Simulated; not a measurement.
# Timings for C4H6BNO: r²SCAN, CCSD(T) and more

C4H6BNO (SMILES NB1C=CC(O)=C1) has 13 atoms, and is taken here as neutral and with spin multiplicity 1. A run at the CCSD(T)/def2-SVP level (128 basis functions) needed 11 s, on 2 threads of an Intel Xeon 6975P-C (Granite Rapids). Every run below took under a minute.

Neighbour distances include: C–O 1.35 Å, C–C 1.35 to 1.50 Å, B–N 1.40 Å, B–C 1.57 to 1.60 Å. Single points, run with an electronic-structure code. Hardware for each run: 2 threads of an Intel Xeon 6975P-C (Granite Rapids).

| Method | Basis | Energy (hartree) | Correlation energy (hartree) | HOMO–LUMO gap (eV) | Dipole (D) | Wall time | Notes |
| --- | --- | --- | --- | --- | --- | --- | --- |
| PBE0 | def2-SVPD (191 functions) | −310.31183 | – | 4.41 | 1.98 | 3.9 s | also forces |
| MP2 | def2-TZVPP (301 functions) | −310.26626 | −1.16594 | – | – | 8.4 s | 7 frozen orbitals |
| CCSD(T) | def2-SVP (128 functions) | −309.77870 | −1.03176 | – | – | 11 s | 7 frozen orbitals |

No ratio to PBE0/def2-SVPD is drawn for MP2/def2-TZVPP or CCSD(T)/def2-SVP, since the runs differ in settings.

Another geometry was used too. Neighbour distances include: C–O 1.36 Å, C–C 1.33 to 1.48 Å, B–N 1.38 Å, B–C 1.56 to 1.59 Å. Single point, run with an electronic-structure code. Settings: def2-SVP (128 functions); no search from other starts. r²SCAN-D4 took 1.4 s on 2 threads of an Intel Xeon 6975P-C (Granite Rapids). Result: energy −310.46957 hartree, HOMO–LUMO gap 2.71 eV.

The CCSD(T)/def2-SVP run was launched with `dft run input.yaml --threads 2 --pin off --max-ram 5220MiB --events-out events.jsonl --progress --plain --runs-dir runs`.

Each time is the wall time of a single run on a host shared with other jobs, which makes it rough. The times of the program are those of a development build of December 2026. Unless noted, its times include a search for a lower state from other starts. Results belong to these settings; their convergence is not shown here.
